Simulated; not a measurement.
# How long does HSE06 take for Si16BiN24?

The system is a supercell of composition Si16BiN24 with a charge of −1 per cell. A run at the HSE06 level (41 atoms, 1×1×1 shifted k mesh) needed 49 s, on 7 threads of an Arm Neoverse V2. Every run below took under five minutes.

Starting cell: 41 atoms, edges of 7.625, 7.625 and 8.731 Å, angles of 90°, 90° and 120°, 10.72 Å³ per atom. Relaxation of the atoms, computed with an electronic-structure code. Further output: populations. Settings: plane waves to 420 eV with PAW; a 1×1×1 shifted k mesh; no spin polarisation; symmetry off. PBEsol took 78 s on 7 threads of an Arm Neoverse V2. Result: gap 0.66 eV.

Cell: 41 atoms, edges of 7.625, 7.625 and 8.731 Å, angles of 90°, 90° and 120°, 10.72 Å³ per atom. Its atoms' positions may differ from those above. Single point with forces, populations and analysis of states, run with an electronic-structure code. Settings: plane waves to 420 eV with PAW; a 1×1×1 shifted k mesh; no spin polarisation; symmetry off. HSE06 took 49 s on 7 threads of an Arm Neoverse V2. Result: gap 1.92 eV, largest force 1.501 eV/Å.

The forces show that the atoms are well away from equilibrium.

The HSE06 run was launched with `dft run in.yaml --threads 7 --pin off --max-ram 13300MiB --runs-dir r --events-out ev --progress --plain`.

Times are wall-clock times, each measured once on a host shared with other jobs, which makes it rough. The program was a development build of December 2026, and later builds may differ in speed. Gaps lie between the cell's highest filled and lowest empty level on the k mesh. The 1×1×1 mesh is coarse, and a denser one would cost more. Results belong to these settings; their convergence is not shown here.
